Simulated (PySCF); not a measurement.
# What LDA and PBE0 cost for C5H7F3

C5H7F3 (SMILES C=CC(F)(CF)CF) has 15 atoms, and is taken here as neutral and with spin multiplicity 1. A TDDFT calculation at the PBE0/def2-SVPD level (225 basis functions) took 42 s in PySCF, on 1 thread of an Arm Neoverse V2. Every run below took under a minute.

Neighbour distances: C–F 1.37 to 1.39 Å, C–C 1.32 to 1.54 Å, C–H 1.08 to 1.09 Å. TDDFT calculations with polarisability, run with PySCF 2.14.0 (with in-house routines). Settings: density fitting. Hardware for each run: 1 thread of an Arm Neoverse V2.
- LDA (MINI, 47 functions; 3 singlets and 2 triplets): 4.2 s; lowest singlet excitation 4.65 eV, HOMO–LUMO gap 4.48 eV
- PBE0 (def2-SVPD, 225 functions; 6 singlets and 2 triplets): 42 s; lowest singlet excitation 7.32 eV, HOMO–LUMO gap 7.76 eV

No ratio is drawn from the two times, since the runs differ in settings.

Each time is the wall time of a single run on a shared host, where other jobs can slow it. The results hold for the settings shown, and need not be converged.
